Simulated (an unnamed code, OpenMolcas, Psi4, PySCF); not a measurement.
# The cost of calculations on HS

HS (SMILES [SH-]) has 2 atoms, and is taken here with a charge of −1 and with spin multiplicity 1. A run at the CCSD(T)/def2-TZVP level (43 basis functions) finished in 0.37 s in the unnamed code, on 1 thread of an Intel Xeon at 2.7 GHz.

Neighbour distances: S–H 1.35 Å. Single points, run with the unnamed code.

| Method | Basis | Energy (hartree) | Correlation energy (hartree) | Wall time | Hardware | Notes |
| --- | --- | --- | --- | --- | --- | --- |
| BLYP | cc-pVDZ (23 functions) | −398.78722 | – | 0.48 s | 1 thread, Arm Neoverse V2 |  |
| PBE | cc-pVDZ (23 functions) | −398.62130 | – | 0.52 s | 1 thread, Arm Neoverse V2 |  |
| r²SCAN | cc-pVDZ (23 functions) | −398.77229 | – | 1.2 s | 1 thread, Arm Neoverse V2 |  |
| HF | cc-pVDZ (23 functions) | −398.10762 | – | 0.14 s | 1 thread, Arm Neoverse V2 |  |
| HSE06 | cc-pVDZ (23 functions) | −398.65175 | – | 0.60 s | 1 thread, Arm Neoverse V2 |  |
| PBE0 | cc-pVDZ (23 functions) | −398.65945 | – | 0.48 s | 1 thread, Arm Neoverse V2 |  |
| ωB97M-V | cc-pVDZ (23 functions) | −398.77157 | – | 4.2 s | 1 thread, Arm Neoverse V2 |  |
| B2PLYP | cc-pVDZ (23 functions) | −398.65319 | – | 0.64 s | 1 thread, Arm Neoverse V2 | 5 frozen orbitals |
| MP2 | cc-pVDZ (23 functions) | −398.24488 | −0.13726 | 0.16 s | 1 thread, Arm Neoverse V2 | 5 frozen orbitals |
| RPA@PBE | cc-pVDZ (23 functions) | −398.33437 | −0.23213 | 0.68 s | 1 thread, Arm Neoverse V2 | 5 frozen orbitals |
| CCSD(T) | cc-pVDZ (23 functions) | −398.26507 | −0.15744 | 0.24 s | 1 thread, Arm Neoverse V2 | 5 frozen orbitals |
| CCSD(T) | def2-TZVP (43 functions) | −398.34090 | −0.21313 | 0.37 s | 1 thread, Intel Xeon at 2.7 GHz | 5 frozen orbitals |
| CCSDT | cc-pVDZ (23 functions) | −398.26535 | −0.15773 | 0.46 s | 1 thread, Arm Neoverse V2 | 5 frozen orbitals |
| CCSDT(Q) | cc-pVDZ (23 functions) | −398.26559 | −0.15797 | 0.58 s | 1 thread, Arm Neoverse V2 | 5 frozen orbitals |
| CCSDTQ | cc-pVDZ (23 functions) | −398.26560 | −0.15798 | 3.9 s | 1 thread, Arm Neoverse V2 | 5 frozen orbitals |
| full CI | cc-pVDZ (23 functions) | −398.26562 | – | 7.2 s | 1 thread, Arm Neoverse V2 | 5 frozen orbitals |

On like hardware and at like settings, ωB97M-V/cc-pVDZ took about 3.5 times as long as r²SCAN/cc-pVDZ, and full CI/cc-pVDZ about 6.1 times. No ratio to r²SCAN/cc-pVDZ is drawn for the other higher levels, because of different hardware or settings or a very short run. CCSDTQ/cc-pVDZ lies 0.53 millihartree below CCSD(T)/cc-pVDZ.

Neighbour distances: S–H 1.35 Å. Single point, run with PySCF 2.14.0. Settings: 6-311++G(2d,2p) (47 functions); density fitting with def2-universal-jkfit; Cartesian functions. G₀W₀@PBE0 result: HOMO–LUMO gap 6.56 eV.

The GW gap is that between quasiparticle levels.

Neighbour distances: S–H 1.35 Å. Single points, computed with Psi4 1.11.

| Method | Basis | Energy (hartree) | Correlation energy (hartree) | HOMO–LUMO gap (eV) | Notes |
| --- | --- | --- | --- | --- | --- |
| B3LYP | 6-31G* (21 functions) | −398.80612 | – | 7.24 | Cartesian functions |
| DSD-PBEP86 | aug-cc-pVTZ (73 functions) | −398.54203 | – | – | 5 frozen orbitals; density fitting for correlation |
| MP3 | def2-QZVPP (100 functions) | −399.60036 | −0.44206 | – | no frozen orbitals; sfX2C; density fitting; density fitting for correlation |

No ratio to B3LYP/6-31G* is drawn for DSD-PBEP86/aug-cc-pVTZ or MP3/def2-QZVPP, since the runs differ in hardware or settings. The highest filled level lies above zero in at least one run, where the extra charge is then held only by the finite basis.

The geometry is the same as just above. Single points, run with OpenMolcas 26.06. Settings: pcseg-0 (15 functions). Each run used 1 thread of an Arm Neoverse V1.

| Method | Energy (hartree) | Correlation energy (hartree) | HOMO–LUMO gap (eV) | Notes |
| --- | --- | --- | --- | --- |
| PBE | −398.13669 | – | 4.83 |  |
| r²SCAN | −398.28096 | – | 5.57 |  |
| HF | −397.59152 | – | 13.71 |  |
| B3LYP | −398.33173 | – | 6.54 |  |
| B2PLYP | −398.12507 | – | – | 5 frozen orbitals |
| MP2 | −397.64110 | −0.04957 | – | 5 frozen orbitals |
| CISD | −397.65031 | −0.05879 | – | 5 frozen orbitals |
| CCSD(T) | −397.65207 | −0.06054 | – | 5 frozen orbitals |

With matching settings and hardware, B3LYP took about as long as r²SCAN. No ratio to r²SCAN is drawn for the other higher levels, because of a very short run. The highest filled level lies above zero in at least one run, where the extra charge is then held only by the finite basis. MP2 gives 82 % of the correlation energy of CCSD(T).

The CCSD(T)/def2-TZVP run was launched with `dft run in.yaml --threads 1 --pin off --max-ram 2610MiB --events-out events.jsonl --progress --plain --runs-dir runs`.

Times are wall-clock times, each measured once on a host shared with other jobs, which makes it rough. The unnamed code was a development build of December 2026, and later builds may differ in speed. Unless noted, its times include a search for a lower state from other starts. The results hold for the settings shown, and need not be converged.
